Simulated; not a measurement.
How long does r²SCAN take for SnSi2H2F?

SnSi2H2F (SMILES [F][Sn]([SiH])=[SiH+]) has 6 atoms, and is taken here with a charge of +1 and with spin multiplicity 1. A run at the r²SCAN-D4/def2-SVP level (86 basis functions) took 6.0 s, on 1 thread of an AMD EPYC (Zen 3).

Neighbour distances: Sn–Si 2.71 Å, Sn–F 2.08 Å, Si–H 1.52 Å. Single points, computed with an electronic-structure code. Each one ran with 1 thread of an AMD EPYC (Zen 3).

Method     Basis                    Energy (hartree)  HOMO–LUMO gap (eV)  Wall time  Notes
r²SCAN-D4  def2-SVP (86 functions)  −893.68591        1.64                6.0 s      no search from other starts; core potential
HF         STO-3G (52 functions)    −6633.41225       –                   1.9 s

No cost ratio is given, since the runs differ in settings.

The r²SCAN-D4/def2-SVP run was launched with:
    dft run input.yaml --threads 1 --pin off --max-ram 2610MiB --events-out events.jsonl --progress --plain --runs-dir runs

Each time is the wall time of a single run on a host shared with other jobs, which makes it rough. The program was a development build of December 2026, and later builds may differ in speed. Unless noted, its times include a search for a lower state from other starts. The results hold for the settings shown, and need not be converged.
